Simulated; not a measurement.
# How long does CCSD(T) take for C5H5NOSi?

C5H5NOSi (SMILES N#Cc1coc([SiH3])c1) has 13 atoms, and is taken here as neutral and with spin multiplicity 1. A run at the CCSD(T)/def2-SVP level (141 basis functions) needed 74 s, on 2 threads of an Intel Xeon at 2.5 GHz (Skylake/Cascade Lake). Every run below took under five minutes.

Neighbour distances include: Si–C 1.87 Å, C–O 1.33 to 1.37 Å, C–N 1.16 Å, C–C 1.37 to 1.43 Å. Single points, run with an electronic-structure code. Each run used 2 threads of an Intel Xeon at 2.5 GHz (Skylake/Cascade Lake).
- MP2 (def2-TZVPP, 329 functions; 12 frozen orbitals): 41 s; energy −611.89963 hartree, correlation energy −1.31073 hartree
- CCSD(T) (def2-SVP, 141 functions; 12 frozen orbitals): 74 s; energy −611.27888 hartree, correlation energy −1.15990 hartree

No cost ratio is given, since the runs differ in settings.

Another geometry was used too. Neighbour distances include: Si–C 1.88 Å, C–O 1.33 to 1.36 Å, C–N 1.15 Å, C–C 1.37 to 1.42 Å. Single point, run with an electronic-structure code. Settings: def2-SVP (141 functions); no search from other starts. r²SCAN-D4 took 1.5 s on 4 threads of an Arm Neoverse V2. Result: energy −612.42319 hartree.

The CCSD(T)/def2-SVP run was launched with `dft run input.yaml --threads 2 --pin off --max-ram 5220MiB --events-out events.jsonl --progress --plain --runs-dir runs`.

Each time is the wall time of a single run on a host shared with other jobs, which makes it rough. The times of the program are those of a development build of December 2026. Unless noted, its times include a search for a lower state from other starts. The results hold for the settings shown, and need not be converged.
